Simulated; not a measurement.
# CH4ClGaGe: results and run times by method

CH4ClGaGe has 8 atoms, and is taken here as neutral and with spin multiplicity 1. A run at the CCSD(T)/def2-SVP level (116 basis functions) finished in 16 s, on 2 threads of an Arm Neoverse V2. Every run below took under a minute.

Neighbour distances include: Ga–Ge 2.65 Å, Ge–Cl 2.37 Å, Ga–Cl 2.58 Å, Ge–C 1.97 Å. Single points, computed with an electronic-structure code. Each run used 2 threads of an Arm Neoverse V2.

| Method | Basis | Energy (hartree) | Correlation energy (hartree) | HOMO–LUMO gap (eV) | Dipole (D) | Wall time | Notes |
| --- | --- | --- | --- | --- | --- | --- | --- |
| PBE0 | def2-TZVPD (227 functions) | −4501.93721 | – | 4.10 | 1.96 | 13 s | also forces |
| MP2 | def2-TZVPP (225 functions) | −4499.21391 | −0.82608 | – | – | 8.1 s | 24 frozen orbitals |
| CCSD(T) | def2-SVP (116 functions) | −4498.42141 | −0.74874 | – | – | 16 s | 24 frozen orbitals |

No ratio to PBE0/def2-TZVPD is drawn for MP2/def2-TZVPP or CCSD(T)/def2-SVP, since the runs differ in settings.

Another geometry was used too. Neighbour distances include: Ga–Ge 2.95 Å, Ge–Cl 2.54 Å, Ga–Cl 2.28 Å, Ge–C 2.04 Å. Single point, computed with an electronic-structure code. Settings: def2-SVP (116 functions); no search from other starts. r²SCAN-D4 took 2.8 s on 2 threads of an Arm Neoverse V2. Result: energy −4501.85588 hartree, HOMO–LUMO gap 3.05 eV.

The CCSD(T)/def2-SVP run was launched with `dft run input.yaml --threads 2 --pin off --max-ram 4350MiB --events-out events.jsonl --progress --plain --runs-dir runs`.

Times are wall-clock times, each measured once on a host shared with other jobs, which makes it rough. The program was a development build of December 2026, and later builds may differ in speed. Unless noted, its times include a search for a lower state from other starts. The results hold for the settings shown, and need not be converged.
